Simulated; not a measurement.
# What MP2 and CCSD(T) cost for AlBSi2H7

AlBSi2H7 has 11 atoms, and is taken here with a charge of +1 and with spin multiplicity 1. A run at the CCSD(T)/def2-SVP level (103 basis functions) needed 8.1 s, on 1 thread of an Intel Xeon Platinum 8259CL (Cascade Lake). Every run below took under a minute.

Neighbour distances include: Si–Si 2.26 Å, B–Si 2.07 to 2.27 Å, Al–B 2.03 Å, Si–H 1.47 to 1.48 Å. Single points, run with an electronic-structure code. Each run used 1 thread of an Intel Xeon Platinum 8259CL (Cascade Lake).

| Method | Basis | Energy (hartree) | Correlation energy (hartree) | Wall time | Notes |
| --- | --- | --- | --- | --- | --- |
| MP2 | def2-TZVPP (255 functions) | −848.69968 | −0.43075 | 13 s | 16 frozen orbitals |
| CCSD(T) | def2-SVP (103 functions) | −848.38351 | −0.43038 | 8.1 s | 16 frozen orbitals |

No ratio is drawn from the two times, since the runs differ in settings.

The CCSD(T)/def2-SVP run was launched with `dft run input.yaml --threads 1 --pin off --max-ram 2610MiB --events-out events.jsonl --progress --plain --runs-dir runs`.

Times are wall-clock times, each measured once on a shared host, where other jobs can slow it. The times of the program are those of a development build of December 2026. Unless noted, its times include a search for a lower state from other starts. Results belong to these settings; their convergence is not shown here.
